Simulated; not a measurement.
# Timings for CHFSiZn: HF and r²SCAN

CHFSiZn (SMILES F[Si]1=[C][ZnH-]1) has 5 atoms, and is taken here with a charge of −1 and with spin multiplicity 2. A run at the r²SCAN-D4/def2-SVPD level (109 basis functions) needed 2.3 s, on 2 threads of an Intel Xeon 6975P-C (Granite Rapids). Every run below took under ten seconds.

Neighbour distances include: Zn–Si 2.60 Å, Zn–C 1.96 Å, Si–F 1.78 Å, Si–C 1.76 Å. Single points, computed with an electronic-structure code. Settings: unrestricted. Hardware for each run: 2 threads of an Intel Xeon 6975P-C (Granite Rapids).
- r²SCAN-D4 (def2-SVPD, 109 functions; no search from other starts): 2.3 s; energy −2206.83990 hartree
- HF (STO-3G, 38 functions): 5.1 s; energy −2178.74663 hartree

No ratio is drawn from the two times, since the runs differ in settings. ⟨S²⟩ of the unrestricted determinant reaches 2.84, against 0.75 for a pure spin state.

The r²SCAN-D4/def2-SVPD run was launched with `dft run input.yaml --threads 2 --pin off --max-ram 4350MiB --events-out events.jsonl --progress --plain --runs-dir runs`.

Times are wall-clock times, each measured once on a host shared with other jobs, which makes it rough. The times of the program are those of a development build of December 2026. Unless noted, its times include a search for a lower state from other starts. Results belong to these settings; their convergence is not shown here.
